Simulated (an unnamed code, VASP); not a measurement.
# AgTlS: PBEsol and r²SCAN

The system is a crystal of composition AgTlS. A relaxation of cell and atoms at the r²SCAN+rVV10 level (6 atoms, 6×4×4 k mesh) finished in 2.0 min in the unnamed code, on 2 threads of an Arm Neoverse V2.

Starting cell: 6 atoms, space group Pmmn, edges of 3.818, 5.990 and 6.220 Å, angles of 90°, 23.71 Å³ per atom. Relaxation of cell and atoms, run with the unnamed code. Settings: plane waves to 500 eV with PAW; a 6×4×4 k mesh; no spin polarisation. r²SCAN+rVV10 took 2.0 min on 2 threads of an Arm Neoverse V2. Result: relaxed volume 24.09 Å³/atom, gap 0.46 eV.

The cell is the same as at the start above. Single point with forces and stress, computed with VASP 6.6.1. Settings: plane waves to 500 eV with PAW (Ag, S, Tl_d); a 6×6×2 k mesh; no spin polarisation; PBEsol. Result: gap 0.24 eV, pressure 0.0 GPa, largest force 0.008 eV/Å.

The r²SCAN+rVV10 run was launched with `dft run input.yaml --threads 2 --pin off --max-ram 2211MiB --backend cpu --events-out ev --progress --plain --runs-dir out`.

Each time is the wall time of a single run on a host shared with other jobs, which makes it rough. The times of the unnamed code are those of a development build of December 2026. Gaps are read on the k mesh, which can miss the band edges. The results hold for the settings shown, and need not be converged.
